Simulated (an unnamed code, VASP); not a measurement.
# Timings for Sn2Si: PBE, HSE06 and more

The system is a crystal of composition Sn2Si. A run at the HSE06 level (6 atoms, 6×6×2 k mesh) took 4.0 min in the unnamed code, on 4 threads of an Arm Neoverse N1.

Cell: 6 atoms, space group P-3m1, edges of 4.387, 4.387 and 10.755 Å, angles of 90°, 90° and 120°, 29.88 Å³ per atom. Single points with forces and stress, run with the unnamed code. Settings: a 6×6×2 k mesh; no spin polarisation.

| Method | Basis | Gap (eV) | Pressure (GPa) | Largest force (eV/Å) | Wall time | Hardware | Notes |
| --- | --- | --- | --- | --- | --- | --- | --- |
| PBE | PAW, 420 eV | none | 1.6 | 0.107 | 2.1 s | 4 threads, Arm Neoverse V1 |  |
| r²SCAN | PAW, 500 eV | none | 0.0 | 0.004 | 6.1 s | 2 threads, Arm Neoverse V2 |  |
| HSE06 | PAW, 420 eV | none | −0.3 | 0.065 | 4.0 min | 4 threads, Arm Neoverse N1 | also bands on a path |

No ratio to PBE is drawn for r²SCAN or HSE06, since the runs differ in hardware and settings.

Starting cell: 6 atoms, space group P-3m1, edges of 4.410, 4.410 and 10.997 Å, angles of 90°, 90° and 120°, 30.87 Å³ per atom. Relaxation of cell and atoms, computed with VASP 6.6.1. Settings: plane waves to 550 eV with PAW (Si, Sn_d); a 6×6×2 k mesh; no spin polarisation; r²SCAN with 1 MPI rank on an Intel Xeon. Result: relaxed volume 29.93 Å³/atom, no gap.

r²SCAN includes a first relaxation with PBE.

The HSE06 run was launched with `dft run input.yaml --threads 4 --pin off --max-ram 6451MiB --backend cpu --events-out ev --progress --plain --runs-dir out`.

Times are wall-clock times, each measured once on a shared host, where other jobs can slow it. The unnamed code was a development build of December 2026, and later builds may differ in speed. The results hold for the settings shown, and need not be converged.
